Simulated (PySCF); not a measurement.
C4H3BF2O at 4 levels of theory: results, times and hardware

C4H3BF2O (SMILES C=C1OC=C1B(F)F) has 11 atoms, and is taken here as neutral and with spin multiplicity 1. An NMR calculation at the B3LYP/pcSseg-1 level (151 basis functions) took 14 s in PySCF, on 1 thread of an Arm Neoverse V1.

Neighbour distances include: C–O 1.36 to 1.42 Å, B–F 1.32 Å, C–C 1.32 to 1.47 Å, B–C 1.52 Å. NMR calculations, run with PySCF 2.14.0 (with in-house routines). Settings: pcSseg-1 (151 functions); density fitting. Each one ran with 1 thread of an Arm Neoverse V1.

Method   Mean C shielding (ppm)  Mean H shielding (ppm)  HOMO–LUMO gap (eV)  Wall time
KT2      52.0                    25.38                   3.72                22 s
B3LYP    38.2                    25.47                   5.23                14 s
LC-ωPBE  44.2                    25.24                   10.45               26 s
PBE0     44.1                    25.26                   5.66                14 s

On like hardware and at like settings, PBE0 took about 0.62 times as long as KT2. A ratio under one can come from fewer iterations or a quieter host.

Times are wall-clock times, each measured once on a host shared with other jobs, which makes it rough. The results hold for the settings shown, and need not be converged.
